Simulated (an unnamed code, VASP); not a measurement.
CsTlCl2 at 2 levels of theory: results, times and hardware

The system is a crystal of composition CsTlCl2. A relaxation of cell and atoms at the r²SCAN+rVV10 level (8 atoms, 4×4×4 k mesh) needed 78 s in the unnamed code, on 4 threads of an AMD EPYC 7R43 (Zen 3).

Starting cell: 8 atoms, space group I-42d, edges of 8.959 Å, angles of 131.6°, 131.6° and 70.8°, 49.18 Å³ per atom. Relaxation of cell and atoms, computed with the unnamed code. Settings: plane waves to 500 eV with PAW; a 4×4×4 k mesh; no spin polarisation. r²SCAN+rVV10 took 78 s on 4 threads of an AMD EPYC 7R43 (Zen 3). Result: relaxed volume 50.05 Å³/atom, gap 3.73 eV.

The cell is the same as at the start above. Single point with forces and stress, run with VASP 6.6.1. Settings: plane waves to 500 eV with PAW (Cl, Cs_sv, Tl_d); a 4×4×4 k mesh; no spin polarisation; PBEsol. Result: gap 3.46 eV, pressure 0.0 GPa, largest force 0.011 eV/Å.

The r²SCAN+rVV10 run was launched with:
    dft run input.yaml --threads 4 --pin off --max-ram 4608MiB --backend cpu --events-out ev --progress --plain --runs-dir out

Each time is the wall time of a single run on a shared host, where other jobs can slow it. The times of the unnamed code are those of a development build of December 2026. Gaps are read on the k mesh, which can miss the band edges. The results hold for the settings shown, and need not be converged.
